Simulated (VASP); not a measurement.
# What PBE and HSE06 cost for PtSb2Te2

The system is an interface cell of composition PtSb2Te2. A run at the HSE06 level (5 atoms, 6×6×1 k mesh) needed 37 min in VASP, with 1 MPI rank on an Intel Xeon.

Cell: 5 atoms, edges of 4.014, 4.014 and 22.630 Å, angles of 90°, 90° and 120°. Single points with forces and stress, computed with VASP 6.6.1. Settings: plane waves to 400 eV with PAW (Pt, Sb, Te); no spin polarisation. Each run used 1 MPI rank on an Intel Xeon.

| Method | k mesh | Gap (eV) | Largest force (eV/Å) | Wall time | Notes |
| --- | --- | --- | --- | --- | --- |
| PBE | 12×12×1 | 0.04 | 0.195 | 3.8 min |  |
| HSE06 | 6×6×1 | 0.56 | 0.673 | 37 min | also fields on a grid |

No cost ratio is given, since the runs differ in settings. The time of HSE06 includes a first step with PBE, which took 58 s.

Each step of the HSE06 run was launched with `mpirun -np 1 vasp_std > vasp.out`.

Times are wall-clock times, each measured once on a host shared with other jobs, which makes it rough. Gaps lie between the cell's highest filled and lowest empty level on the k mesh. The results hold for the settings shown, and need not be converged.
